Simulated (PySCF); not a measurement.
# How long does PBE0 take for C8H12?

C8H12 (SMILES C=CCCC=C1CC1) has 20 atoms, and is taken here as neutral and with spin multiplicity 1. An NMR calculation at the PBE0/pcSseg-1 level (196 basis functions) took 41 s in PySCF, on 1 thread of an Intel Xeon Platinum 8488C (Sapphire Rapids).

Neighbour distances: C–C 1.31 to 1.54 Å, C–H 1.08 to 1.09 Å. NMR calculations with field gradients, computed with PySCF 2.14.0 (with in-house routines). Settings: pcSseg-1 (196 functions); density fitting. Hardware for each run: 1 thread of an Intel Xeon Platinum 8488C (Sapphire Rapids).

| Method | Mean C shielding (ppm) | Mean H shielding (ppm) | HOMO–LUMO gap (eV) | Wall time | Notes |
| --- | --- | --- | --- | --- | --- |
| PBE0 | 110.7 | 28.66 | 7.32 | 41 s | also fields on a grid |
| ωB97X | 113.9 | 28.81 | 11.83 | 42 s |  |

No cost ratio is given, since the runs differ in settings.

Times are wall-clock times, each measured once on a host shared with other jobs, which makes it rough. Results belong to these settings; their convergence is not shown here.
